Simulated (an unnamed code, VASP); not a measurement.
How long does G₀W₀+BSE@PBE take for Na2S?

The system is a crystal of composition Na2S. A run at the G₀W₀+BSE@PBE level (3 atoms, 6×6×6 k mesh) needed 22 min in VASP, with 4 MPI ranks on an Intel Xeon Platinum 8259CL (Cascade Lake).

Cell: 3 atoms, space group Fm-3m, edges of 4.604 Å, angles of 60°, 23.00 Å³ per atom. Single points, run with the unnamed code. Settings: no spin polarisation.

Method      Basis                                k mesh  Gap (eV)  Pressure (GPa)  Correlation energy (eV/atom)  Notes
PBE         PAW, 420 eV                          6×6×6   2.53      0.8             –                             also forces and stress
r²SCAN      PAW, 500 eV                          6×6×6   3.09      0.0             –                             also forces and stress
HSE06       PAW, 420 eV                          6×6×6   3.53      0.2             –                             also forces, stress and bands on a path
PBE0        PAW, 420 eV                          6×6×6   4.20      0.1             –                             also forces, stress and bands on a path
RPA@PBE     norm-conserving potentials, 1197 eV  4×4×4   –         –               −9.724                        response to 250 eV, extrapolated
G₀W₀@HSE06  PAW, 420 eV                          6×6×6   4.83      –               –                             511 empty bands; screening to 220 eV; contour deformation
G₀W₀@PBE    PAW, 420 eV                          6×6×6   4.25      –               –                             939 empty bands; screening to 300 eV; contour deformation
G₀W₀@PBE0   PAW, 420 eV                          6×6×6   5.08      –               –                             511 empty bands; screening to 220 eV; contour deformation

No ratio to PBE is drawn for the higher levels, since the runs differ in hardware and settings. From PBE to HSE06 the gap goes from 2.53 to 3.53 eV. The 4.83 eV of G₀W₀@HSE06 is a quasiparticle gap; its starting point has 3.53 eV.

Another cell: 3 atoms, space group Fm-3m, edges of 4.629 Å, angles of 60°, 23.39 Å³ per atom. Single points, run with VASP 6.6.1. Settings: no spin polarisation.

Method        Basis                         k mesh  Gap (eV)  Lowest direct exciton (eV)  Pressure (GPa)  Wall time  Hardware                                                 Notes
PBE           PAW (Na_pv, S), 500 eV        6×6×6   2.48      –                           0.3             8.8 s      1 MPI rank, Intel Xeon 6975P-C (Granite Rapids)
r²SCAN        PAW (Na_pv, S), 550 eV        6×6×6   3.05      –                           −0.6            2.7 min    1 MPI rank, Intel Xeon Platinum 8259CL (Cascade Lake)    also fields on a grid
PBE0          PAW (Na_pv, S), 400 eV        6×6×6   4.13      –                           −0.5            23 min     1 MPI rank, Intel Xeon Platinum 8488C (Sapphire Rapids)
G₀W₀@PBE      PAW (Na_sv_GW, S_GW), 450 eV  3×3×3   4.12      –                           –               34 s       4 MPI ranks, AMD EPYC 9R45 (Zen 5)                       252 bands; screening to 130 eV; PRECFOCK = Fast
QSGW@PBEsol   PAW (Na_sv_GW, S_GW), 500 eV  4×4×4   5.11      –                           –               29 min     1 MPI rank, Intel Xeon Platinum 8488C (Sapphire Rapids)  105 bands; screening to 100 eV; 4 iterations; PRECFOCK = Fast
evGW₀@PBE     PAW (Na_sv_GW, S_GW), 450 eV  4×4×4   4.61      –                           –               13 min     1 MPI rank, AMD EPYC 9R45 (Zen 5)                        134 bands; screening to 120 eV; 4 iterations; PRECFOCK = Fast
G₀W₀+BSE@PBE  PAW (Na_sv_GW, S_GW), 380 eV  6×6×6   4.11      3.53                        –               22 min     4 MPI ranks, Intel Xeon Platinum 8259CL (Cascade Lake)   162 bands; screening to 120 eV; BSE over 3 filled and 8 empty bands; PRECFOCK = Fast in GW

No ratio to PBE is drawn for the higher levels, since the runs differ in hardware and settings. The 4.12 eV of G₀W₀@PBE is a quasiparticle gap; its starting point has 2.47 eV. The exciton of G₀W₀+BSE@PBE is to be compared with that run's direct quasiparticle gap of 4.11 eV. The times of r²SCAN and PBE0 include a first step with PBE, which took 59 s and 18 s. Of the 22 min for G₀W₀+BSE@PBE, the GW step itself took 16 min and the BSE step took 4.8 min.

Starting cell: 3 atoms, space group Fm-3m, edges of 4.604 Å, angles of 60°, 23.00 Å³ per atom. Relaxation of cell and atoms, run with VASP 6.6.1. Settings: plane waves to 500 eV with PAW (Na_pv, S); a 4×4×4 k mesh; no spin polarisation. HSE06 took 23 min with 1 MPI rank on an AMD EPYC 9R45 (Zen 5). Result: relaxed volume 23.15 Å³/atom, gap 3.50 eV.

The time of HSE06 includes a first relaxation with PBE, which took 28 s.

Starting cell: 3 atoms, space group Fm-3m, edges of 4.644 Å, angles of 60°, 23.61 Å³ per atom. Relaxations of cell and atoms, run with VASP 6.6.1. Settings: a 6×6×6 k mesh; no spin polarisation.

Method  Basis                   Relaxed volume (Å³/atom)  Gap (eV)  Wall time  Hardware
LDA     PAW (Na_pv, S), 500 eV  21.70                     2.49      79 s       1 MPI rank, Intel Xeon Platinum 8259CL (Cascade Lake)
r²SCAN  PAW (Na_pv, S), 550 eV  22.95                     3.12      4.7 min    1 MPI rank, AMD EPYC 9R45 (Zen 5)

No cost ratio is given, since the runs differ in hardware and settings. The time of r²SCAN includes a first relaxation with PBE, which took 12 s.

Each step of the G₀W₀+BSE@PBE run was launched with:
    mpirun -np 4 vasp_std > vasp.out

Each time is the wall time of a single run on a shared host, where other jobs can slow it. The unnamed code was a development build of December 2026. Gaps are read on the k mesh, which can miss the band edges. The results hold for the settings shown, and need not be converged.
